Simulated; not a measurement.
# Timings for C5H11Cl: HF and B3LYP

C5H11Cl (SMILES CCC(C)(C)Cl) has 17 atoms, and is taken here as neutral and with spin multiplicity 3, which need not be its ground state. A run at the B3LYP/6-31G* level (116 basis functions) took 96 s, on 1 thread of an Arm Neoverse V1. Every run below took under five minutes.

Neighbour distances: C–Cl 1.82 Å, C–C 1.52 to 1.53 Å, C–H 1.09 to 1.10 Å. Single points, computed with an electronic-structure code. Settings: unrestricted. Hardware for each run: 1 thread of an Arm Neoverse V1.
- HF (3-21G, 80 functions): 15 s; energy −651.72417 hartree
- B3LYP (6-31G*, 116 functions): 96 s; energy −657.12107 hartree

No cost ratio is given, since the runs differ in settings.

The B3LYP/6-31G* run was launched with `dft run input.yaml --threads 1 --pin off --max-ram 3480MiB --events-out events.jsonl --progress --plain --runs-dir runs`.

Times are wall-clock times, each measured once on a host shared with other jobs, which makes it rough. The times of the program are those of a development build of December 2026. Unless noted, its times include a search for a lower state from other starts. The results hold for the settings shown, and need not be converged.
